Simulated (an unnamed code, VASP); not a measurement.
Nb5B10: results and run times by method

The system is a slab of composition Nb5B10. A relaxation of the atoms at the r²SCAN level (15 atoms, 12×8×1 k mesh) took 5.1 min in the unnamed code, on 4 threads of an Intel Xeon Platinum 8259CL (Cascade Lake).

Starting cell: 15 atoms, edges of 3.303, 5.390 and 20.224 Å, angles of 90°. Relaxation of the atoms, run with the unnamed code. Further output: fields on a grid. Settings: plane waves to 500 eV with PAW (an earlier set); a 12×8×1 k mesh; no spin polarisation. r²SCAN took 5.1 min on 4 threads of an Intel Xeon Platinum 8259CL (Cascade Lake). Result: no gap.

Another structure of this composition, at the start: 15 atoms, edges of 3.287, 5.364 and 20.193 Å, angles of 90°. Relaxation of the atoms, computed with VASP 6.6.1. Settings: plane waves to 450 eV with PAW (B, Nb_sv); a 12×8×1 k mesh; no spin polarisation; PBEsol. Result: no gap.

The r²SCAN run was launched with:
    dft run input.yaml --threads 4 --pin off --max-ram 12288MiB --backend cpu --events-out ev --progress --plain --runs-dir out

Each time is the wall time of a single run on a host shared with other jobs, which makes it rough. The unnamed code was a development build of December 2026, and later builds may differ in speed. The results hold for the settings shown, and need not be converged.
